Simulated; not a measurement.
# Ca33O32 at 2 levels of theory: results, times and hardware

The system is a supercell of composition Ca33O32 with a charge of −1 per cell. A run at the HSE06 level (65 atoms, 1×1×1 shifted k mesh) took 25 s, on one NVIDIA GB200 GPU and 8 threads of an Arm Neoverse V2. Every run below took under a minute.

Cell: 65 atoms, edges of 9.535 Å, angles of 90°, 13.34 Å³ per atom. Single point with forces, populations and analysis of states, run with an electronic-structure code. Settings: plane waves to 420 eV with PAW; a 1×1×1 shifted k mesh; spin-polarised; symmetry off. HSE06 took 25 s on one NVIDIA GB200 GPU and 8 threads of an Arm Neoverse V2. Result: gap 0.40 eV, largest force 0.174 eV/Å, net moment 1.00 μB.

At one k point in this cell, the results of HSE06 may be off.

Starting cell: 65 atoms, edges of 9.535 Å, angles of 90°, 13.34 Å³ per atom. Its atoms' positions may differ from those above. Relaxation of the atoms, run with an electronic-structure code. Further output: populations. Settings: plane waves to 420 eV with PAW; a 1×1×1 shifted k mesh; spin-polarised; symmetry off. PBEsol took 8.4 s on one NVIDIA GB200 GPU and 8 threads of an Arm Neoverse V2. Result: gap 0.08 eV, net moment 1.00 μB.

The HSE06 run was launched with `dft run in.yaml --threads 8 --pin off --max-ram 118750MiB --runs-dir r --events-out ev --progress --plain --backend cuda --devices 0, --max-vram 170GiB`.

Times are wall-clock times, each measured once on a shared host, where other jobs can slow it. Other jobs may have used the GPU too. The times of the program are those of a development build of December 2026. With spin, its times can include a search for a lower state. Gaps lie between the cell's highest filled and lowest empty level on the k mesh. Results belong to these settings; their convergence is not shown here.
